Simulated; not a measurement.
# The cost of calculations on C3H2AlF

C3H2AlF (SMILES [F][Al]1[C]C=[CH]1) has 7 atoms, and is taken here as neutral and with spin multiplicity 1. A run at the r²SCAN-D4/def2-SVP level (84 basis functions) took 6.3 s, on 1 thread of an AMD EPYC (Zen 3). Every run below took under ten seconds.

Neighbour distances: Al–F 1.65 Å, Al–C 1.96 Å, C–C 1.32 to 1.46 Å, C–H 1.07 to 1.10 Å. Single points, run with an electronic-structure code. Hardware for each run: 1 thread of an AMD EPYC (Zen 3).
- r²SCAN-D4 (def2-SVP, 84 functions; no search from other starts): 6.3 s; energy −457.31203 hartree
- HF (STO-3G, 31 functions): 0.93 s; energy −450.23497 hartree

No cost ratio is given, since the runs differ in settings.

The r²SCAN-D4/def2-SVP run was launched with `dft run input.yaml --threads 1 --pin off --max-ram 2610MiB --events-out events.jsonl --progress --plain --runs-dir runs`.

Each time is the wall time of a single run on a host shared with other jobs, which makes it rough. The times of the program are those of a development build of December 2026. Unless noted, its times include a search for a lower state from other starts. The results hold for the settings shown, and need not be converged.
